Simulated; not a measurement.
The cost of calculations on C2HO

C2HO has 4 atoms, and is taken here as neutral and with spin multiplicity 2. A run at the CCSD(T)/def2-TZVPP level (107 basis functions) finished in 13 s, on 2 threads of an Arm Neoverse V2.

Neighbour distances: C–O 1.32 to 1.58 Å, C–C 1.34 Å, C–H 1.08 Å. Single points, computed with an electronic-structure code. Settings: def2-TZVPP (107 functions); unrestricted. Hardware for each run: 2 threads of an Arm Neoverse V2.

Method     Energy (hartree)  Correlation energy (hartree)  Wall time  Notes
PBE-D4     −151.73326        –                             1.0 s
r²SCAN-D4  −151.82103        –                             2.2 s
B3LYP-D4   −151.90543        –                             1.1 s
PBE0-D4    −151.72787        –                             1.1 s
ωB97M-V    −151.85636        –                             4.1 s
CCSD(T)    −151.60143        −0.54705                      13 s       3 frozen orbitals

No ratio to PBE-D4 is drawn for the higher levels, because of different settings or searches for a lower state.

The CCSD(T) run was launched with:
    dft run in.yaml --threads 2 --pin off --events-out ev --progress --plain --max-ram 4352MiB

Each time is the wall time of a single run on a host shared with other jobs, which makes it rough. The program was a development build of December 2026, and later builds may differ in speed. Unless noted, its times include a search for a lower state from other starts. The results hold for the settings shown, and need not be converged.
